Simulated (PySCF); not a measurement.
# C2GdN2: results and run times by method

C2GdN2 has 5 atoms, and is taken here as neutral and with spin multiplicity 1. A run at the CAM-B3LYP level (87 basis functions) finished in 3.8 s in PySCF, on 2 threads of an Arm Neoverse V2, building on an earlier run. Every run below took under ten seconds.

Neighbour distances: Gd–C 2.51 Å, C–N 1.17 Å. Single points with forces, run with PySCF 2.14.0. Settings: Gd lcecp-0-SVP with ECP54, C def2-SVP, N def2-SVP (87 functions); density fitting; 8 f electrons in the core, outside the multiplicity; started from an earlier run. Hardware for each run: 2 threads of an Arm Neoverse V2.
- revPBE: 3.0 s; energy −215.45334 hartree, HOMO–LUMO gap 3.35 eV, dipole 6.65 D
- CAM-B3LYP: 3.8 s; energy −215.34074 hartree, HOMO–LUMO gap 7.70 eV, dipole 7.01 D

No cost ratio is given, because of a start from an earlier run.

The CAM-B3LYP run was launched with `OMP_NUM_THREADS=2 python run.py`.

Each time is the wall time of a single run on a shared host, where other jobs can slow it. Results belong to these settings; their convergence is not shown here.
